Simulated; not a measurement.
# The cost of calculations on C3H8OSeSi

C3H8OSeSi (SMILES C=C[SiH]([SeH])OC) has 14 atoms, and is taken here as neutral and with spin multiplicity 1. A run at the r²SCAN-D4/def2-SVP level (146 basis functions) needed 2.5 s, on 2 threads of an Intel Xeon at 2.7 GHz. Every run below took under ten seconds.

Neighbour distances include: Si–Se 2.31 Å, Si–O 1.62 Å, Si–C 1.88 Å, C–O 1.40 Å. Single points, computed with an electronic-structure code. Each run used 2 threads of an Intel Xeon at 2.7 GHz.

| Method | Basis | Energy (hartree) | Wall time | Notes |
| --- | --- | --- | --- | --- |
| r²SCAN-D4 | def2-SVP (146 functions) | −2884.76196 | 2.5 s | no search from other starts |
| HF | STO-3G (55 functions) | −2849.88539 | 0.45 s |  |

No cost ratio is given, since the runs differ in settings.

The r²SCAN-D4/def2-SVP run was launched with `dft run input.yaml --threads 2 --pin off --max-ram 5220MiB --events-out events.jsonl --progress --plain --runs-dir runs`.

Each time is the wall time of a single run on a host shared with other jobs, which makes it rough. The times of the program are those of a development build of December 2026. Unless noted, its times include a search for a lower state from other starts. The results hold for the settings shown, and need not be converged.
